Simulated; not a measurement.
IrZn3 at 2 levels of theory: results, times and hardware

The system is a crystal of composition IrZn3. A relaxation of cell and atoms at the r²SCAN level (4 atoms, 18×18×18 k mesh) finished in 4.4 min, on 1 thread of an Intel Xeon 6975P-C (Granite Rapids). Every run below took under ten minutes.

Starting cell: 4 atoms, space group I4/mmm, edges of 4.785 Å, angles of 134.7°, 134.7° and 66°, 13.64 Å³ per atom. Relaxations of cell and atoms, computed with an electronic-structure code. Settings: no spin polarisation.

Method  Basis        k mesh    Relaxed volume (Å³/atom)  Gap (eV)  Wall time  Hardware                                       Notes
PBE     PAW, 420 eV  16×16×16  14.07                     none      5.0 min    1 thread, Arm Neoverse N1                      also fields on a grid
r²SCAN  PAW, 500 eV  18×18×18  13.58                     none      4.4 min    1 thread, Intel Xeon 6975P-C (Granite Rapids)

No cost ratio is given, since the runs differ in hardware and settings.

The r²SCAN run was launched with:
    dft run input.yaml --threads 1 --pin off --max-ram 2560MiB --backend cpu --events-out ev --progress --plain --runs-dir out

Each time is the wall time of a single run on a shared host, where other jobs can slow it. The times of the program are those of a development build of December 2026. The results hold for the settings shown, and need not be converged.
